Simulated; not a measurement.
# How long does ωB97 take for TiSiH6O7?

TiSiH6O7 has 15 atoms, and is taken here with a charge of +1 and with spin multiplicity 2. A run at the ωB97/pcseg-2 level (384 basis functions) finished in 39 s, on one NVIDIA H100 GPU and 4 threads of an AMD EPYC 7R13 (Zen 3).

Neighbour distances: Ti–Si 3.19 Å, Ti–O 1.79 to 1.83 Å, Si–O 1.62 to 1.64 Å, O–H 0.96 to 0.97 Å. Single points, run with an electronic-structure code.
- CAM-B3LYP (6-31G*, 162 functions; unrestricted): 24 s on 4 threads of an AMD EPYC 7R13 (Zen 3); energy −1668.93171 hartree
- ωB97 (pcseg-2, 384 functions; restricted open-shell; also forces): 39 s on one NVIDIA H100 GPU and 4 threads of an AMD EPYC 7R13 (Zen 3); energy −1669.35707 hartree

No ratio is drawn from the two times, since the runs differ in hardware and settings.

The ωB97/pcseg-2 run was launched with `dft run in.yaml --threads 4 --pin off --events-out ev --progress --plain --max-ram 41984MiB --backend cuda --devices 0, --max-vram 37GiB`.

Each time is the wall time of a single run on a shared host, where other jobs can slow it. Other jobs may have used the GPU too. The times of the program are those of a development build of December 2026. Unless noted, its times include a search for a lower state from other starts. The results hold for the settings shown, and need not be converged.
